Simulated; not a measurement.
# Timings for Yb3Sn4: PBE and r²SCAN

The system is a crystal of composition Yb3Sn4. A run at the r²SCAN level (7 atoms, 6×6×6 k mesh) finished in 3.4 min, on 1 thread of an Intel Xeon 6975P-C (Granite Rapids).

Cell: 7 atoms, space group P-43m, edges of 6.383 Å, angles of 90°, 37.15 Å³ per atom. Single points with forces, stress, bands on a path, DOS, Bader charges, populations and fields on a grid, run with an electronic-structure code. Settings: a 6×6×6 k mesh; no spin polarisation. Each one ran with 1 thread of an Intel Xeon 6975P-C (Granite Rapids).
- PBE (plane waves to 420 eV with PAW): 2.3 min; no gap, pressure 0.0 GPa, largest force 0.003 eV/Å
- r²SCAN (plane waves to 500 eV with PAW): 3.4 min; no gap, pressure −1.1 GPa, largest force 0.240 eV/Å

No cost ratio is given, since the runs differ in settings.

The r²SCAN run was launched with `dft run input.yaml --threads 1 --pin off --max-ram 2560MiB --backend cpu --events-out ev --progress --plain --runs-dir out`.

Times are wall-clock times, each measured once on a shared host, where other jobs can slow it. The program was a development build of December 2026, and later builds may differ in speed. The results hold for the settings shown, and need not be converged.
